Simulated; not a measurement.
# C3H6FInO: results and run times by method

C3H6FInO (SMILES C=C[C](O)(F)[InH2]) has 12 atoms, and is taken here as neutral and with spin multiplicity 1. A run at the CCSD(T)/def2-SVP level (126 basis functions) needed 21 s, on 4 threads of an Arm Neoverse V2.

Neighbour distances include: In–C 2.22 Å, C–F 1.41 Å, C–O 1.37 Å, C–C 1.33 to 1.48 Å. Single points, run with an electronic-structure code. Settings: core potential. Each run used 4 threads of an Arm Neoverse V2.

| Method | Basis | Energy (hartree) | Correlation energy (hartree) | HOMO–LUMO gap (eV) | Dipole (D) | Wall time | Notes |
| --- | --- | --- | --- | --- | --- | --- | --- |
| LDA | def2-TZVPP (289 functions) | −480.60595 | – | 3.09 | – | 2.1 s |  |
| BLYP-D4 | def2-TZVPP (289 functions) | −483.08967 | – | 3.12 | – | 3.3 s |  |
| B97M-V | def2-TZVPP (289 functions) | −483.13764 | – | 3.45 | – | 15 s |  |
| r²SCAN-D4 | def2-TZVPP (289 functions) | −483.11233 | – | 3.64 | 1.66 | 7.0 s | also forces |
| BHLYP-D4 | def2-TZVPP (289 functions) | −482.96830 | – | 6.76 | – | 5.5 s |  |
| HSE06-D4 | def2-TZVPP (289 functions) | −482.85973 | – | 4.31 | – | 4.9 s |  |
| PBE0-D4 | def2-TZVPP (289 functions) | −482.87588 | – | 5.06 | – | 4.8 s |  |
| B2PLYP | def2-TZVPP (289 functions) | −482.76179 | – | – | – | 11 s | 9 frozen orbitals |
| MP2 | def2-TZVPP (289 functions) | −481.92859 | −1.26893 | – | – | 7.5 s | 9 frozen orbitals |
| RPA@PBE | def2-TZVPP (289 functions) | −482.54110 | −1.96289 | – | – | 13 s | 9 frozen orbitals |
| CCSD(T) | def2-SVP (126 functions) | −481.24209 | −0.93907 | – | – | 21 s | 9 frozen orbitals |

With matching settings and hardware, B2PLYP/def2-TZVPP took about 5.1 times as long as LDA/def2-TZVPP, MP2/def2-TZVPP about 3.7 times and RPA@PBE/def2-TZVPP about 6.1 times. No ratio to LDA/def2-TZVPP is drawn for r²SCAN-D4/def2-TZVPP or CCSD(T)/def2-SVP, since the runs differ in settings.

The CCSD(T)/def2-SVP run was launched with `dft run in.yaml --threads 4 --pin off --events-out ev --progress --plain --max-ram 10444MiB`.

Each time is the wall time of a single run on a host shared with other jobs, which makes it rough. The program was a development build of December 2026, and later builds may differ in speed. Unless noted, its times include a search for a lower state from other starts. Results belong to these settings; their convergence is not shown here.
